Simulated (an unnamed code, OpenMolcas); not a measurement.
# The cost of calculations on C2H5NSi

C2H5NSi has 9 atoms, and is taken here with a charge of +1 and with spin multiplicity 2. A run at the CCSD(T)/cc-pVDZ level (85 basis functions) needed 41 s in the unnamed code, on 1 thread of an AMD EPYC 9R45 (Zen 5).

Neighbour distances: Si–C 1.86 Å, C–N 1.15 Å, Si–H 1.48 Å, C–H 1.09 Å. Single points, run with the unnamed code. Settings: cc-pVDZ (85 functions); unrestricted. Hardware for each run: 1 thread of an AMD EPYC 9R45 (Zen 5).

| Method | Energy (hartree) | Correlation energy (hartree) | Wall time | Notes |
| --- | --- | --- | --- | --- |
| PBE | −422.72274 | – | 8.4 s |  |
| revPBE | −422.95557 | – | 7.2 s |  |
| r²SCAN | −422.93687 | – | 15 s |  |
| HF | −421.64368 | – | 6.6 s |  |
| B3LYP | −423.06229 | – | 11 s |  |
| HSE06 | −422.73954 | – | 11 s |  |
| PBE0 | −422.75268 | – | 11 s |  |
| PBE-QIDH | −422.58889 | – | 17 s | 8 frozen orbitals |
| MP2 | −422.10365 | −0.45997 | 8.1 s | 8 frozen orbitals |
| RPA@PBE0 | −422.37369 | −0.76988 | 19 s | 8 frozen orbitals |
| CCSD(T) | −422.19089 | −0.54720 | 41 s | 8 frozen orbitals |

No ratio to PBE is drawn for the higher levels, because of different settings or searches for a lower state. MP2 gives 84 % of the correlation energy of CCSD(T). The T1 diagnostic reaches 0.091, so coupled cluster is less dependable here than usual.

The geometry is the same as above. Single points, run with OpenMolcas 26.06. Settings: cc-pVDZ (85 functions). Each one ran with 1 thread of an Intel Xeon 6975P-C (Granite Rapids).

| Method | Energy (hartree) | Notes |
| --- | --- | --- |
| PBE | −422.72274 | unrestricted |
| r²SCAN | −422.93688 | unrestricted |
| HF | −421.64368 | unrestricted |
| B3LYP | −423.06229 | unrestricted |
| CCSD(T) | −422.19101 | 8 frozen orbitals; restricted open-shell |

The CCSD(T) (unnamed code) run was launched with `dft run molecule.yaml --threads 1 --pin off --max-ram 3480MiB --events-out events.jsonl --progress --plain --runs-dir runs`.

Times are wall-clock times, each measured once on a host shared with other jobs, which makes it rough. The unnamed code was a development build of December 2026, and later builds may differ in speed. Unless noted, its times include a search for a lower state from other starts. Results belong to these settings; their convergence is not shown here.
